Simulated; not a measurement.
# How long does RPA@PBE0 take for CH3AlO2?

CH3AlO2 has 7 atoms, and is taken here as neutral and with spin multiplicity 3, which need not be its ground state. A run at the RPA@PBE0/6-31G* level (66 basis functions) finished in 6.5 s, on 2 threads of an Intel Xeon Platinum 8581C (Emerald Rapids).

Neighbour distances include: Al–O 1.92 Å, Al–C 2.24 Å, C–O 1.26 Å, Al–H 1.58 Å. Single point, computed with an electronic-structure code. Settings: 6-31G* (66 functions); restricted open-shell. RPA@PBE0 (8 frozen orbitals) took 6.5 s on 2 threads of an Intel Xeon Platinum 8581C (Emerald Rapids). Result: energy −431.80793 hartree, correlation energy −0.72444 hartree.

Another geometry was used too. Neighbour distances include: Al–O 1.90 to 2.03 Å, Al–C 2.35 Å, C–O 1.33 to 1.44 Å, Al–H 1.36 to 1.86 Å. The geometry need not be a minimum. Single point with forces, computed with an electronic-structure code. Settings: def2-TZVP (148 functions); unrestricted; no search from other starts. B3LYP took 2.9 s on 2 threads of an Intel Xeon Platinum 8581C (Emerald Rapids). Result: energy −432.74753 hartree, dipole 0.75 D.

The RPA@PBE0/6-31G* run was launched with `dft run in.yaml --threads 2 --pin off --events-out ev --progress --plain --max-ram 4352MiB`.

Times are wall-clock times, each measured once on a host shared with other jobs, which makes it rough. The times of the program are those of a development build of December 2026. Unless noted, its times include a search for a lower state from other starts. The results hold for the settings shown, and need not be converged.
